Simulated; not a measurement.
# What BLYP and CCSD(T) cost for GeSi3H9F

GeSi3H9F (SMILES [F][Ge]([SiH3])([SiH3])[SiH3]) has 14 atoms, and is taken here as neutral and with spin multiplicity 1. A run at the CCSD(T)/def2-SVP level (145 basis functions) needed 6.5 s, on 4 threads of an AMD EPYC 9R45 (Zen 5). Every run below took under ten seconds.

Neighbour distances: Ge–Si 2.39 Å, Ge–F 1.77 Å, Si–H 1.49 Å. Single points, computed with an electronic-structure code. Hardware for each run: 4 threads of an AMD EPYC 9R45 (Zen 5).

| Method | Basis | Energy (hartree) | Correlation energy (hartree) | HOMO–LUMO gap (eV) | Dipole (D) | Wall time | Notes |
| --- | --- | --- | --- | --- | --- | --- | --- |
| BLYP-D4 | def2-TZVPP (331 functions) | −3050.89368 | – | 4.81 | – | 1.3 s |  |
| revPBE-D4 | def2-TZVPP (331 functions) | −3050.50031 | – | 4.84 | – | 1.3 s |  |
| B97M-V | def2-TZVPP (331 functions) | −3050.20113 | – | 5.27 | – | 4.9 s |  |
| r²SCAN-D4 | def2-TZVPP (331 functions) | −3050.71725 | – | 5.22 | 1.92 | 2.6 s | also forces |
| CAM-B3LYP-D4 | def2-TZVPP (331 functions) | −3050.96888 | – | 9.01 | – | 3.0 s |  |
| HSE06-D4 | def2-TZVPP (331 functions) | −3050.10262 | – | 5.95 | – | 2.8 s |  |
| PBE0-D4 | def2-TZVPP (331 functions) | −3050.12759 | – | 6.71 | – | 2.5 s |  |
| B2PLYP | def2-TZVPP (331 functions) | −3050.05192 | – | – | – | 4.3 s | 25 frozen orbitals |
| MP2 | def2-TZVPP (331 functions) | −3047.84991 | −0.88803 | – | – | 3.2 s | 25 frozen orbitals |
| RPA@PBE | def2-TZVPP (331 functions) | −3048.42376 | −1.55821 | – | – | 3.5 s | 25 frozen orbitals |
| CCSD(T) | def2-SVP (145 functions) | −3047.06687 | −0.80999 | – | – | 6.5 s | 25 frozen orbitals |

With matching settings and hardware, B2PLYP/def2-TZVPP took about 3.3 times as long as BLYP-D4/def2-TZVPP, MP2/def2-TZVPP about 2.4 times and RPA@PBE/def2-TZVPP about 2.7 times. No ratio to BLYP-D4/def2-TZVPP is drawn for r²SCAN-D4/def2-TZVPP or CCSD(T)/def2-SVP, since the runs differ in settings.

The CCSD(T)/def2-SVP run was launched with `dft run in.yaml --threads 4 --pin off --events-out ev --progress --plain --max-ram 11315MiB`.

Times are wall-clock times, each measured once on a shared host, where other jobs can slow it. The times of the program are those of a development build of December 2026. Unless noted, its times include a search for a lower state from other starts. The results hold for the settings shown, and need not be converged.
